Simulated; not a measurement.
# The cost of calculations on CuZn16Si15P32

The system is a supercell of composition CuZn16Si15P32 with a charge of −1 per cell. A run at the HSE06 level (64 atoms, 1×1×1 shifted k mesh) finished in 22 s, on one NVIDIA GB200 GPU and 8 threads of an Arm Neoverse V2.

Cell: 64 atoms, edges of 10.705, 10.705 and 10.445 Å, angles of 90°, 18.70 Å³ per atom. Single point with forces, populations and analysis of states, run with an electronic-structure code. Settings: plane waves to 420 eV with PAW; a 1×1×1 shifted k mesh; no spin polarisation; symmetry off. HSE06 took 22 s on one NVIDIA GB200 GPU and 8 threads of an Arm Neoverse V2. Result: gap 0.44 eV, largest force 0.429 eV/Å.

Starting cell: 64 atoms, edges of 10.705, 10.705 and 10.445 Å, angles of 90°, 18.70 Å³ per atom. Its atoms' positions may differ from those above. Relaxation of the atoms, computed with an electronic-structure code. Further output: populations. Settings: plane waves to 420 eV with PAW; a 1×1×1 shifted k mesh; no spin polarisation; symmetry off. PBEsol took 4.4 s on one NVIDIA GB200 GPU and 8 threads of an Arm Neoverse V2. Result: gap 0.04 eV.

The HSE06 run was launched with `dft run in.yaml --threads 8 --pin off --max-ram 118750MiB --runs-dir r --events-out ev --progress --plain --backend cuda --devices 0, --max-vram 170GiB`.

Each time is the wall time of a single run on a host shared with other jobs, which makes it rough. Other jobs may have used the GPU too. The times of the program are those of a development build of December 2026. Gaps lie between the cell's highest filled and lowest empty level on the k mesh. The results hold for the settings shown, and need not be converged.
